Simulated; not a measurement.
# C2H4N2: results and run times by method

C2H4N2 has 8 atoms, and is taken here with a charge of +1 and with spin multiplicity 2. A run at the MP2/def2-QZVPP level (348 basis functions) needed 50 s, on 2 threads of an Arm Neoverse V2. Every run below took under a minute.

Neighbour distances: C–N 1.34 Å, C–C 1.21 Å, N–H 1.01 Å. Single points, run with an electronic-structure code. Settings: unrestricted. Each run used 2 threads of an Arm Neoverse V2.

| Method | Basis | Energy (hartree) | Correlation energy (hartree) | Wall time | Notes |
| --- | --- | --- | --- | --- | --- |
| PBE-D4 | def2-TZVPP (180 functions) | −187.59618 | – | 7.0 s |  |
| r²SCAN-D4 | def2-TZVPP (180 functions) | −187.70952 | – | 42 s |  |
| B3LYP-D4 | def2-TZVPP (180 functions) | −187.82498 | – | 10 s |  |
| PBE0-D4 | def2-TZVPP (180 functions) | −187.59626 | – | 36 s |  |
| ωB97M-V | def2-TZVPP (180 functions) | −187.73895 | – | 42 s |  |
| B2PLYP | def2-TZVPP (180 functions) | −187.65689 | – | 11 s | 4 frozen orbitals |
| MP2 | def2-TZVPP (180 functions) | −187.35801 | −0.67119 | 8.0 s | 4 frozen orbitals |
| MP2 | def2-QZVPP (348 functions) | −187.41269 | −0.71795 | 50 s | 4 frozen orbitals |

No ratio to PBE-D4/def2-TZVPP is drawn for the higher levels, because of different settings or searches for a lower state.

The MP2/def2-QZVPP run was launched with `dft run in.yaml --threads 2 --pin off --events-out ev --progress --plain --max-ram 4352MiB`.

Each time is the wall time of a single run on a host shared with other jobs, which makes it rough. The program was a development build of December 2026, and later builds may differ in speed. Unless noted, its times include a search for a lower state from other starts. Results belong to these settings; their convergence is not shown here.
